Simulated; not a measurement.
# The cost of calculations on BSiH3SeS

BSiH3SeS has 7 atoms, and is taken here with a charge of +1 and with spin multiplicity 2. A run at the r²SCANh-D3(BJ)/def2-SVP level (97 basis functions) needed 17 s, on 2 threads of an Arm Neoverse V1. Every run below took under a minute.

Neighbour distances include: Si–Se 2.27 Å, B–Se 1.95 Å, Si–S 2.14 Å, B–S 1.81 Å. Single points, run with an electronic-structure code. Settings: unrestricted. Each one ran with 2 threads of an Arm Neoverse V1.
- PBE (aug-cc-pVDZ, 140 functions; density fitting; also forces): 9.5 s; energy −3114.89624 hartree
- CCSD(T) (STO-3G, 44 functions; 20 frozen orbitals): 3.8 s; energy −3078.51161 hartree, correlation energy −0.17883 hartree

No cost ratio is given, since the runs differ in settings. ⟨S²⟩ of the unrestricted determinant reaches 0.92, against 0.75 for a pure spin state.

Another geometry was used too. Neighbour distances include: Si–Se 2.19 Å, B–Se 1.79 Å, Si–S 2.18 Å, B–S 1.95 Å. No bond of normal length joins BSiH2SeS and H, which come within 1.83 Å. The geometry need not be a minimum. Single point, computed with an electronic-structure code. Settings: def2-SVP (97 functions); unrestricted. r²SCANh-D3(BJ) took 17 s on 2 threads of an Arm Neoverse V1. Result: energy −3114.95438 hartree.

The r²SCANh-D3(BJ)/def2-SVP run was launched with `dft run in.yaml --threads 2 --pin off --events-out ev --progress --plain --max-ram 4352MiB`.

Each time is the wall time of a single run on a host shared with other jobs, which makes it rough. The times of the program are those of a development build of December 2026. Unless noted, its times include a search for a lower state from other starts. Results belong to these settings; their convergence is not shown here.
